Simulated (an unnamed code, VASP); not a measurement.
What r²SCAN cost for Au12

The system is a slab of composition Au12. A run at the r²SCAN level (12 atoms, 9×9×1 k mesh) took 5.9 s in the unnamed code, on one NVIDIA H100 GPU and 2 threads of an AMD EPYC 7R13 (Zen 3).

Cell: 12 atoms, edges of 5.739, 5.739 and 25.022 Å, angles of 90°, 90° and 120°. Single point with forces, run with the unnamed code. Settings: plane waves to 500 eV with PAW (an earlier set); a 9×9×1 k mesh; no spin polarisation. r²SCAN took 5.9 s on one NVIDIA H100 GPU and 2 threads of an AMD EPYC 7R13 (Zen 3). Result: no gap, largest force 0.067 eV/Å.

Another structure of this composition: 12 atoms, edges of 5.803, 5.803 and 20.738 Å, angles of 90°, 90° and 120°. Single point with forces, stress and fields on a grid, computed with VASP 6.6.1. Settings: plane waves to 520 eV with PAW (Au); a 4×4×1 k mesh; no spin polarisation; PBE-D3(BJ). Result: no gap.

Times are wall-clock times, each measured once on a host shared with other jobs, which makes it rough. Other jobs may have used the GPU too. The unnamed code was a development build of December 2026, and later builds may differ in speed. The results hold for the settings shown, and need not be converged.
